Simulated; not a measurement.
# The cost of calculations on CH5In

CH5In has 7 atoms, and is taken here as neutral and with spin multiplicity 1. A run at the r²SCAN-D4/def2-SVP level (65 basis functions) finished in 1.8 s, on 1 thread of an Arm Neoverse V1.

Neighbour distances: In–H 2.00 Å, C–H 1.08 to 1.09 Å. No bond of normal length joins CH4 and InH, which come within 2.56 Å. Single points, computed with an electronic-structure code. Hardware for each run: 1 thread of an Arm Neoverse V1.
- r²SCAN-D4 (def2-SVP, 65 functions; no search from other starts; core potential): 1.8 s; energy −231.22520 hartree
- HF (STO-3G, 37 functions): 0.36 s; energy −5723.08128 hartree

No ratio is drawn from the two times, since the runs differ in settings.

The r²SCAN-D4/def2-SVP run was launched with `dft run input.yaml --threads 1 --pin off --max-ram 2610MiB --events-out events.jsonl --progress --plain --runs-dir runs`.

Times are wall-clock times, each measured once on a shared host, where other jobs can slow it. The program was a development build of December 2026, and later builds may differ in speed. Unless noted, its times include a search for a lower state from other starts. Results belong to these settings; their convergence is not shown here.
